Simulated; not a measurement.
Timings for Ca2SnS4: PBEsol and r²SCAN

The system is a crystal of composition Ca2SnS4. A relaxation of cell and atoms at the r²SCAN+rVV10 level (7 atoms, 4×4×6 k mesh) needed 60 s, on 2 threads of an AMD EPYC 7R13 (Zen 3). Every run below took under five minutes.

Starting cell: 7 atoms, space group P-42m, edges of 6.907, 6.907 and 4.126 Å, angles of 90°, 28.12 Å³ per atom. Relaxation of cell and atoms, run with an electronic-structure code. Settings: plane waves to 500 eV with PAW; a 4×4×6 k mesh; no spin polarisation. r²SCAN+rVV10 took 60 s on 2 threads of an AMD EPYC 7R13 (Zen 3). Result: relaxed volume 28.50 Å³/atom, gap 1.97 eV.

Starting cell: 14 atoms, space group P1, edges of 6.844, 6.981 and 8.242 Å, angles of 89.3°, 90° and 90.3°, 28.13 Å³ per atom. Relaxation of cell and atoms, run with an electronic-structure code. Further output: fields on a grid. Settings: plane waves to 420 eV with PAW; a 4×4×2 k mesh; no spin polarisation. PBEsol took 21 s on one NVIDIA H100 GPU and 2 threads of an AMD EPYC 7R13 (Zen 3). Result: relaxed volume 26.53 Å³/atom, gap 1.84 eV.

The r²SCAN+rVV10 run was launched with:
    dft run input.yaml --threads 2 --pin off --max-ram 18432MiB --backend cpu --events-out ev --progress --plain --runs-dir out

Each time is the wall time of a single run on a shared host, where other jobs can slow it. Other jobs may have used the GPU too. The program was a development build of December 2026, and later builds may differ in speed. Gaps are read on the k mesh, which can miss the band edges. The results hold for the settings shown, and need not be converged.
